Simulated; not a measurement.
What PBE and CCSDT(Q) cost for GaNH

GaNH has 3 atoms, and is taken here with a charge of +1 and with spin multiplicity 5, which need not be its ground state. A run at the CCSDT(Q)/cc-pVDZ level (46 basis functions) took 7.5 s, on 1 thread of an Arm Neoverse V2. Every run below took under ten seconds.

Neighbour distances: Ga–N 1.99 Å, Ga–H 1.62 Å. Single points, computed with an electronic-structure code. Hardware for each run: 1 thread of an Arm Neoverse V2.

Method          Basis                       Energy (hartree)  Correlation energy (hartree)  Wall time  Notes
LDA             cc-pVDZ (46 functions)      −1976.13447       –                             0.66 s     unrestricted
PBE             cc-pVDZ (46 functions)      −1979.28555       –                             1.1 s      unrestricted
r²SCAN          cc-pVDZ (46 functions)      −1979.61160       –                             3.0 s      unrestricted
HF              cc-pVDZ (46 functions)      −1977.85068       –                             0.51 s     unrestricted
B3LYP           cc-pVDZ (46 functions)      −1979.69765       –                             1.4 s      unrestricted
PBE0            cc-pVDZ (46 functions)      −1979.33338       –                             1.5 s      unrestricted
ωB97M-V         cc-pVDZ (46 functions)      −1979.52490       –                             6.5 s      unrestricted
B2PLYP          cc-pVDZ (46 functions)      −1979.18623       –                             1.5 s      15 frozen orbitals; unrestricted
RPA@PBE         cc-pVDZ (46 functions)      −1978.06101       −0.24825                      1.6 s      15 frozen orbitals; unrestricted
SC-NEVPT2(6,8)  def2-SVP (51 functions)     −1977.69250       –                             2.3 s      frozen core; restricted open-shell
CCSD(T)         cc-pVDZ (46 functions)      −1978.01474       −0.16406                      7.5 s      no frozen orbitals; unrestricted
CCSD(T)         aug-cc-pVDZ (68 functions)  −1977.99521       −0.14111                      4.5 s      15 frozen orbitals; unrestricted
CCSDT(Q)        cc-pVDZ (46 functions)      −1977.98683       −0.13614                      7.5 s      15 frozen orbitals; unrestricted

No ratio to PBE/cc-pVDZ is drawn for the higher levels, because of different settings or searches for a lower state.

The CCSDT(Q)/cc-pVDZ run was launched with:
    dft run in.yaml --threads 1 --pin off --events-out ev --progress --plain --max-ram 2393MiB

Each time is the wall time of a single run on a host shared with other jobs, which makes it rough. The times of the program are those of a development build of December 2026. Unless noted, its times include a search for a lower state from other starts. Results belong to these settings; their convergence is not shown here.
